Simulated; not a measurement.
# Timings for In14P13H34: PBE, PBE0 and more

In14P13H34 has 61 atoms, and is taken here as neutral and with spin multiplicity 2. A run at the PBE0-D4/def2-TZVP level (1385 basis functions) took 45 s, on one NVIDIA H100 GPU and 11 threads of an AMD EPYC 7R13 (Zen 3). Every run below took under a minute.

Neighbour distances: In–P 2.53 to 2.68 Å, In–H 1.74 to 1.77 Å, P–H 1.43 to 1.44 Å. Single points, computed with an electronic-structure code. Settings: def2-TZVP (1385 functions); unrestricted; no search from other starts; density fitting; core potential. Each one ran with one NVIDIA H100 GPU and 11 threads of an AMD EPYC 7R13 (Zen 3).
- BLYP-D4 (started from an earlier run): 19 s; energy −7120.00171 hartree
- PBE-D4 (started from an earlier run): 19 s; energy −7118.59896 hartree
- PBE0-D4: 45 s; energy −7118.99189 hartree

No ratio to PBE-D4 is drawn for PBE0-D4, since the runs differ in settings.

The PBE0-D4 run was launched with `dft run in.yaml --threads 11 --pin off --events-out ev --progress --plain --max-ram 174080MiB --backend cuda --devices 0, --max-vram 75GiB`.

Times are wall-clock times, each measured once on a host shared with other jobs, which makes it rough. The program was a development build of December 2026, and later builds may differ in speed. The results hold for the settings shown, and need not be converged.
